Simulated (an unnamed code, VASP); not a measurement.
# Mg4Te3S: results and run times by method

The system is a crystal of composition Mg4Te3S. A relaxation of cell and atoms at the r²SCAN+rVV10 level (8 atoms, 4×4×4 k mesh) took 43 s in the unnamed code, on 4 threads of an Arm Neoverse V2.

Starting cell: 8 atoms, space group R3m, edges of 5.802 Å, angles of 90.2°, 24.42 Å³ per atom. Relaxation of cell and atoms, run with the unnamed code. Settings: plane waves to 500 eV with PAW; a 4×4×4 k mesh; no spin polarisation. r²SCAN+rVV10 took 43 s on 4 threads of an Arm Neoverse V2. Result: relaxed volume 24.69 Å³/atom, gap 1.06 eV.

Another cell: 8 atoms, edges of 14.663, 14.667 and 14.664 Å, angles of 17.3°, 30.48 Å³ per atom. Single point with forces and stress, computed with VASP 6.6.1. Settings: plane waves to 600 eV with PAW (Mg, S, Te); a 4×4×4 k mesh; no spin polarisation; PBEsol, with 1 MPI rank on an Intel Xeon (Emerald Rapids). Result: gap 1.74 eV, pressure 0.0 GPa, largest force 0.014 eV/Å.

The r²SCAN+rVV10 run was launched with `dft run input.yaml --threads 4 --pin off --max-ram 4608MiB --backend cpu --events-out ev --progress --plain --runs-dir out`.

Each time is the wall time of a single run on a shared host, where other jobs can slow it. The unnamed code was a development build of December 2026, and later builds may differ in speed. Gaps are read on the k mesh, which can miss the band edges. Results belong to these settings; their convergence is not shown here.
